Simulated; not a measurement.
# What PBEsol and HSE06 cost for Si128C129

The system is a supercell of composition Si128C129 with a charge of +2 per cell. A run at the HSE06 level (257 atoms, 1×1×1 shifted k mesh) needed 3.0 min, on one NVIDIA GB200 GPU and 8 threads of an Arm Neoverse V2. Every run below took under five minutes.

Cell: 257 atoms, edges of 12.312, 10.663 and 20.152 Å, angles of 90°, 10.29 Å³ per atom. Single point with forces, populations and analysis of states, computed with an electronic-structure code. Settings: plane waves to 420 eV with PAW; a 1×1×1 shifted k mesh; no spin polarisation; symmetry off. HSE06 took 3.0 min on one NVIDIA GB200 GPU and 8 threads of an Arm Neoverse V2. Result: gap 2.54 eV, largest force 0.172 eV/Å.

Starting cell: 257 atoms, edges of 12.312, 10.663 and 20.152 Å, angles of 90°, 10.29 Å³ per atom. Its atoms' positions may differ from those above. Relaxation of the atoms, run with an electronic-structure code. Further output: populations. Settings: plane waves to 420 eV with PAW; a 1×1×1 shifted k mesh; no spin polarisation; symmetry off. PBEsol took 19 s on one NVIDIA GB200 GPU and 8 threads of an Arm Neoverse V2. Result: gap 1.60 eV.

The HSE06 run was launched with `dft run in.yaml --threads 8 --pin off --max-ram 118750MiB --runs-dir r --events-out ev --progress --plain --backend cuda --devices 0, --max-vram 170GiB`.

Times are wall-clock times, each measured once on a host shared with other jobs, which makes it rough. Other jobs may have used the GPU too. The times of the program are those of a development build of December 2026. Gaps lie between the cell's highest filled and lowest empty level on the k mesh. Results belong to these settings; their convergence is not shown here.
